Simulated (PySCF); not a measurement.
# What ωB97X-D and PBE0 cost for C7H8OS

C7H8OS (SMILES CSc1ccc(O)cc1) has 17 atoms, and is taken here as neutral and with spin multiplicity 1. An NMR calculation at the PBE0/pcSseg-1 level (200 basis functions) finished in 2.3 min in PySCF, on 1 thread of an Intel Xeon at 2.5 GHz. Every run below took under five minutes.

Neighbour distances include: C–S 1.77 to 1.80 Å, C–O 1.35 Å, C–C 1.39 to 1.40 Å, O–H 0.96 Å. TDDFT calculation with polarisability, run with PySCF 2.14.0 (with in-house routines). Settings: def2-SVPD (254 functions); density fitting; continuum solvent, chloroform. ωB97X-D (6 singlets) took 3.8 min on 1 thread of an Intel Xeon at 2.5 GHz. Result: lowest singlet excitation 4.60 eV, HOMO–LUMO gap 8.77 eV.

A busy host probably lengthened the run of ωB97X-D.

The geometry is the same as above. NMR calculation, run with PySCF 2.14.0 (with in-house routines). Settings: pcSseg-1 (200 functions); density fitting; continuum solvent, chloroform. PBE0 took 2.3 min on 1 thread of an Intel Xeon at 2.5 GHz. Result: mean C shielding 68.9 ppm, mean H shielding 26.31 ppm, HOMO–LUMO gap 5.39 eV.

A busy host probably lengthened the run of PBE0.

Times are wall-clock times, each measured once on a host shared with other jobs, which makes it rough. The results hold for the settings shown, and need not be converged.
